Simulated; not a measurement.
# Na2S2 at 7 levels of theory: results, times and hardware

Na2S2 has 4 atoms, and is taken here as neutral and with spin multiplicity 1. A run at the HSE06-D4/def2-TZVPD level (162 basis functions) needed 4.3 s, on 2 threads of an Arm Neoverse V2, building on an earlier run. Every run below took under a minute.

Neighbour distances: Na–S 2.61 Å, Na–Na 2.98 Å. Single points, run with an electronic-structure code. Settings: def2-TZVPD (162 functions); no search from other starts; started from an earlier run. Each one ran with 2 threads of an Arm Neoverse V2.

| Method | Energy (hartree) | HOMO–LUMO gap (eV) | Wall time |
| --- | --- | --- | --- |
| BLYP-D4 | −1121.02371 | – | 3.3 s |
| PBE-D4 | −1120.43514 | – | 3.3 s |
| B97M-V | −1120.71439 | – | 16 s |
| r²SCAN-D4 | −1120.88194 | – | 7.0 s |
| BHLYP-D4 | −1120.95494 | 2.07 | 9.0 s |
| HSE06-D4 | −1120.47966 | 0.40 | 4.3 s |
| PBE0-D4 | −1120.50199 | 1.06 | 7.5 s |

No ratio to PBE-D4 is drawn for the higher levels, because of a start from an earlier run.

The HSE06-D4 run was launched with `dft run in.yaml --threads 2 --pin off --events-out ev --progress --plain --max-ram 4352MiB`.

Each time is the wall time of a single run on a shared host, where other jobs can slow it. The program was a development build of December 2026, and later builds may differ in speed. Results belong to these settings; their convergence is not shown here.
